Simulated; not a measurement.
# Timings for GaN3H8O: HF and B3LYP

GaN3H8O has 13 atoms, and is taken here as neutral and with spin multiplicity 1. A geometry optimisation at the B3LYP-D4/def2-SVP level (128 basis functions) needed 25 s, on 4 threads of an Arm Neoverse V1. Every run below took under a minute.

Neighbour distances at the start: Ga–N 1.83 to 1.90 Å, O–H 0.97 to 0.99 Å, N–H 1.02 Å. No bond of normal length joins GaN3H6 and H2O, which come within 2.26 Å. Geometry optimisation, run with an electronic-structure code. Settings: def2-SVP (128 functions). B3LYP-D4 took 25 s on 4 threads of an Arm Neoverse V1. Result: energy −2168.84991 hartree, dipole 1.04 D.

Neighbour distances at the start: Ga–N 1.82 to 1.90 Å, O–H 0.95 to 0.97 Å, N–H 1.00 Å. No bond of normal length joins GaN3H6 and H2O, which come within 2.26 Å. Geometry optimisation, run with an electronic-structure code. Settings: def2-SVP (128 functions). HF took 24 s on 2 threads of an AMD EPYC 7R43 (Zen 3). Result: energy −2165.75301 hartree, dipole 1.62 D.

The B3LYP-D4 run was launched with `dft run input.yaml --threads 4 --pin off --max-ram 5120MiB --backend cpu --events-out ev --progress --plain --runs-dir out`.

Times are wall-clock times, each measured once on a shared host, where other jobs can slow it. The times of the program are those of a development build of December 2026. Unless noted, its times include a search for a lower state from other starts. Results belong to these settings; their convergence is not shown here.
